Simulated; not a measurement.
C2H6ClF3O2W: results and run times by method

C2H6ClF3O2W (SMILES C[O][W]([F])([F])([F])([Cl])[O]C) has 15 atoms, and is taken here as neutral and with spin multiplicity 3, which need not be its ground state. A run at the B3LYP5/def2-TZVPP level (399 basis functions) took 20 s, on one NVIDIA H100 GPU and 4 threads of an AMD EPYC 7R13 (Zen 3).

Neighbour distances include: W–Cl 2.34 Å, W–F 1.86 to 1.87 Å, W–O 1.83 Å, C–O 1.40 Å. Single point, run with an electronic-structure code. Settings: def2-TZVPP (399 functions); unrestricted; core potential. B3LYP5 took 20 s on one NVIDIA H100 GPU and 4 threads of an AMD EPYC 7R13 (Zen 3). Result: energy −1057.16448 hartree.

Another geometry was used too. Neighbour distances include: W–Cl 2.06 Å, W–F 1.78 to 2.20 Å, W–O 1.82 to 1.86 Å, W–C 2.85 Å. No bond of normal length joins C2H4ClF3O2W, H and H, which come within 1.36 Å. The geometry need not be a minimum. Single point with forces, run with an electronic-structure code. Settings: ANO-RCC-VTZP (432 functions); unrestricted. wPBEh took 32 s on one NVIDIA H100 GPU and 4 threads of an AMD EPYC 7R13 (Zen 3). Result: energy −17136.39622 hartree, dipole 6.92 D.

The B3LYP5/def2-TZVPP run was launched with:
    dft run in.yaml --threads 4 --pin off --events-out ev --progress --plain --max-ram 46080MiB --backend cuda --devices 0, --max-vram 37GiB

Times are wall-clock times, each measured once on a host shared with other jobs, which makes it rough. Other jobs may have used the GPU too. The program was a development build of December 2026, and later builds may differ in speed. Unless noted, its times include a search for a lower state from other starts. Results belong to these settings; their convergence is not shown here.
